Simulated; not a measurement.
# The cost of calculations on CH5ClGaNO

CH5ClGaNO has 10 atoms, and is taken here with a charge of +1 and with spin multiplicity 2. A run at the MP2/def2-mTZVPP level (155 basis functions) needed 20 s, on 4 threads of an Arm Neoverse V2.

Neighbour distances include: Ga–Cl 2.12 Å, Ga–O 1.77 Å, Ga–N 1.80 Å, C–O 1.41 Å. Single points with forces, computed with an electronic-structure code. Each one ran with 4 threads of an Arm Neoverse V2.

| Method | Basis | Energy (hartree) | Correlation energy (hartree) | Wall time | Notes |
| --- | --- | --- | --- | --- | --- |
| CAM-B3LYP | def2-mTZVP (135 functions) | −2555.99635 | – | 20 s | unrestricted |
| MP2 | def2-mTZVPP (155 functions) | −2553.53549 | −0.85138 | 20 s | 17 frozen orbitals; restricted open-shell |

No cost ratio is given, since the runs differ in settings.

The MP2/def2-mTZVPP run was launched with `dft run in.yaml --threads 4 --pin off --events-out ev --progress --plain --max-ram 10444MiB`.

Times are wall-clock times, each measured once on a host shared with other jobs, which makes it rough. The times of the program are those of a development build of December 2026. Unless noted, its times include a search for a lower state from other starts. Results belong to these settings; their convergence is not shown here.
